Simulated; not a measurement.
# Timings for C5H7NO2S: r²SCAN, CCSD(T) and more

C5H7NO2S (SMILES CS(=O)(=O)c1cc[nH]c1) has 16 atoms, and is taken here as neutral and with spin multiplicity 1. A run at the CCSD(T)/def2-SVP level (165 basis functions) took 67 s, on 4 threads of an Arm Neoverse V2. Every run below took under five minutes.

Neighbour distances include: S–O 1.46 Å, C–S 1.75 to 1.79 Å, C–N 1.36 to 1.37 Å, C–C 1.38 to 1.42 Å. Single points, run with an electronic-structure code. Hardware for each run: 4 threads of an Arm Neoverse V2.

| Method | Basis | Energy (hartree) | Correlation energy (hartree) | Wall time | Notes |
| --- | --- | --- | --- | --- | --- |
| MP2 | def2-TZVPP (388 functions) | −796.91879 | −1.67606 | 13 s | 13 frozen orbitals |
| CCSD(T) | def2-SVP (165 functions) | −796.02408 | −1.43836 | 67 s | 13 frozen orbitals |

No ratio is drawn from the two times, since the runs differ in settings.

Another geometry was used too. Neighbour distances include: S–O 1.44 Å, C–S 1.77 to 1.82 Å, C–N 1.35 to 1.36 Å, C–C 1.37 to 1.41 Å. Single point, run with an electronic-structure code. Settings: def2-SVP (165 functions); no search from other starts. r²SCAN-D4 took 2.4 s on 4 threads of an Arm Neoverse V2. Result: energy −797.40144 hartree.

The CCSD(T)/def2-SVP run was launched with `dft run input.yaml --threads 4 --pin off --max-ram 7830MiB --events-out events.jsonl --progress --plain --runs-dir runs`.

Times are wall-clock times, each measured once on a host shared with other jobs, which makes it rough. The times of the program are those of a development build of December 2026. Unless noted, its times include a search for a lower state from other starts. The results hold for the settings shown, and need not be converged.
